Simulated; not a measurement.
The cost of calculations on Sr6S6

Sr6S6 has 12 atoms, and is taken here as neutral and with spin multiplicity 3, which need not be its ground state. A run at the PBE0-D4/def2-SVP level (246 basis functions) took 3.9 min, on 4 threads of an Intel Xeon at 2.5 GHz. Every run below took under five minutes.

Neighbour distances: Sr–Sr 3.81 to 4.58 Å, Sr–S 2.62 to 2.94 Å. Single points, computed with an electronic-structure code. Settings: def2-SVP (246 functions); unrestricted; no search from other starts; core potential. Hardware for each run: 4 threads of an Intel Xeon at 2.5 GHz.

Method     Energy (hartree)  Wall time  Notes
PBE-D4     −2572.27221       2.4 min    started from an earlier run
revPBE-D4  −2573.01747       2.2 min    started from an earlier run
PBE0-D4    −2572.42170       3.9 min

No ratio to PBE-D4 is drawn for PBE0-D4, since the runs differ in settings.

The PBE0-D4 run was launched with:
    dft run in.yaml --threads 4 --pin off --events-out ev --progress --plain --max-ram 6963MiB

Each time is the wall time of a single run on a host shared with other jobs, which makes it rough. The times of the program are those of a development build of December 2026. Results belong to these settings; their convergence is not shown here.
